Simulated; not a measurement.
# How long does CCSD(T) take for C2H3AuBrN?

C2H3AuBrN has 8 atoms, and is taken here with a charge of +1 and with spin multiplicity 2. A run at the CCSD(T)/def2-SVP level (121 basis functions) needed 2.0 min, on 4 threads of an Arm Neoverse V2, building on an earlier run. Every run below took under five minutes.

Neighbour distances include: Au–Br 2.38 Å, Au–N 1.98 Å, C–N 1.17 Å, C–C 1.45 Å. Single points, run with an electronic-structure code. Settings: unrestricted; no search from other starts; core potential; started from an earlier run. Each run used 4 threads of an Arm Neoverse V2.

| Method | Basis | Energy (hartree) | Correlation energy (hartree) | Wall time | Notes |
| --- | --- | --- | --- | --- | --- |
| PBE-D4 | def2-TZVP (199 functions) | −2841.95553 | – | 17 s |  |
| r²SCAN-D4 | def2-TZVP (199 functions) | −2842.42428 | – | 81 s |  |
| PBE0-D4 | def2-TZVP (199 functions) | −2841.99594 | – | 28 s |  |
| CCSD(T) | def2-SVP (121 functions) | −2839.51732 | −1.02025 | 2.0 min | 12 frozen orbitals |

No ratio to PBE-D4/def2-TZVP is drawn for r²SCAN-D4/def2-TZVP, PBE0-D4/def2-TZVP or CCSD(T)/def2-SVP, because of different settings or a start from an earlier run.

The CCSD(T)/def2-SVP run was launched with `dft run in.yaml --threads 4 --pin off --events-out ev --progress --plain --max-ram 3916MiB`.

Each time is the wall time of a single run on a host shared with other jobs, which makes it rough. The program was a development build of December 2026, and later builds may differ in speed. The results hold for the settings shown, and need not be converged.
